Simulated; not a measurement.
The cost of calculations on Ga64SiAs63

The system is a supercell of composition Ga64SiAs63 with a charge of −1 per cell. A run at the HSE06 level (128 atoms, 1×1×1 shifted k mesh) took 4.0 min, on one NVIDIA GB200 GPU and 8 threads of an Arm Neoverse V2.

Cell: 128 atoms, edges of 16.009 Å, angles of 60°, 22.67 Å³ per atom. Single points with forces, populations and analysis of states, computed with an electronic-structure code. Settings: a 1×1×1 shifted k mesh; no spin polarisation; symmetry off. Hardware for each run: one NVIDIA GB200 GPU and 8 threads of an Arm Neoverse V2.

Method  Basis        Gap (eV)  Largest force (eV/Å)  Wall time
r²SCAN  PAW, 500 eV  1.41      0.044                 15 s
HSE06   PAW, 420 eV  –         0.043                 4.0 min

No cost ratio is given, since the runs differ in settings. At one k point in this cell, the results of HSE06 may be off.

The HSE06 run was launched with:
    dft run in.yaml --threads 8 --pin off --max-ram 118750MiB --runs-dir r --events-out ev --progress --plain --backend cuda --devices 0, --max-vram 170GiB

Each time is the wall time of a single run on a shared host, where other jobs can slow it. Other jobs may have used the GPU too. The times of the program are those of a development build of December 2026. Gaps lie between the cell's highest filled and lowest empty level on the k mesh. Results belong to these settings; their convergence is not shown here.
